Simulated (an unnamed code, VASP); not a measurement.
# CsRh: results and run times by method

The system is a crystal of composition CsRh. A run at the PBE0 level (2 atoms, 3×3×3 k mesh) finished in 4.6 min in VASP, with 1 MPI rank on an Intel Xeon Platinum 8481C (Sapphire Rapids).

Cell: 2 atoms, space group Fm-3m, edges of 4.732 Å, angles of 60°, 37.46 Å³ per atom. Single point with fields on a grid, run with VASP 6.6.1. Settings: plane waves to 400 eV with PAW (Cs_sv, Rh_pv); a 3×3×3 k mesh; no spin polarisation. PBE0 took 4.6 min with 1 MPI rank on an Intel Xeon Platinum 8481C (Sapphire Rapids). Result: no gap, pressure −4.5 GPa.

The time of PBE0 includes a first step with PBE, which took 23 s.

Starting cell: 2 atoms, space group Fm-3m, edges of 4.375 Å, angles of 60°, 29.60 Å³ per atom. Relaxation of cell and atoms, computed with the unnamed code. Settings: plane waves to 420 eV with PAW; a 16×16×16 k mesh; no spin polarisation; PBE. Result: relaxed volume 27.15 Å³/atom, no gap.

Each step of the PBE0 run was launched with `mpirun -np 1 vasp_std > vasp.out`.

Each time is the wall time of a single run on a host shared with other jobs, which makes it rough. The unnamed code was a development build of December 2026. The 3×3×3 mesh is coarse, and a denser one would cost more. The results hold for the settings shown, and need not be converged.
